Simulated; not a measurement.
# The cost of calculations on K2Ag2GeSe4

The system is a crystal of composition K2Ag2GeSe4. A run at the HSE06 level (18 atoms, 4×4×4 k mesh) finished in 7.7 min, on one NVIDIA H100 GPU and 4 threads of an AMD EPYC 7R13 (Zen 3). Every run below took under ten minutes.

Cell: 18 atoms, space group Fddd, edges of 12.949, 11.430 and 7.697 Å, angles of 82.7°, 61.1° and 36.1°, 28.09 Å³ per atom. Single points with forces, stress and bands on a path, computed with an electronic-structure code. Settings: a 4×4×4 k mesh; no spin polarisation. Each one ran with one NVIDIA H100 GPU and 4 threads of an AMD EPYC 7R13 (Zen 3).
- PBE (plane waves to 420 eV with PAW): 14 s; gap 1.21 eV, pressure 1.3 GPa, largest force 0.281 eV/Å
- r²SCAN (plane waves to 500 eV with PAW): 16 s; gap 1.56 eV, pressure 0.0 GPa, largest force 0.003 eV/Å
- HSE06 (plane waves to 420 eV with PAW): 7.7 min; gap 2.11 eV, pressure 0.4 GPa, largest force 0.113 eV/Å
- PBE0 (plane waves to 420 eV with PAW): 8.6 min; gap 2.76 eV, pressure 0.3 GPa, largest force 0.134 eV/Å

No ratio to PBE is drawn for r²SCAN, HSE06 or PBE0, since the runs differ in settings. From PBE to HSE06 the gap goes from 1.21 to 2.11 eV.

Starting cell: 18 atoms, space group Fddd, edges of 13.136, 11.572 and 7.821 Å, angles of 82.9°, 60.9° and 36.2°, 29.17 Å³ per atom. Relaxation of cell and atoms, run with an electronic-structure code. Settings: plane waves to 500 eV with PAW; a 4×4×4 k mesh; no spin polarisation. r²SCAN took 35 s on one NVIDIA H100 GPU and 4 threads of an AMD EPYC 7R13 (Zen 3). Result: relaxed volume 28.09 Å³/atom, gap 1.56 eV.

Times are wall-clock times, each measured once on a shared host, where other jobs can slow it. Other jobs may have used the GPU too. The program was a development build of December 2026, and later builds may differ in speed. Gaps are read on the k mesh, which can miss the band edges. Results belong to these settings; their convergence is not shown here.
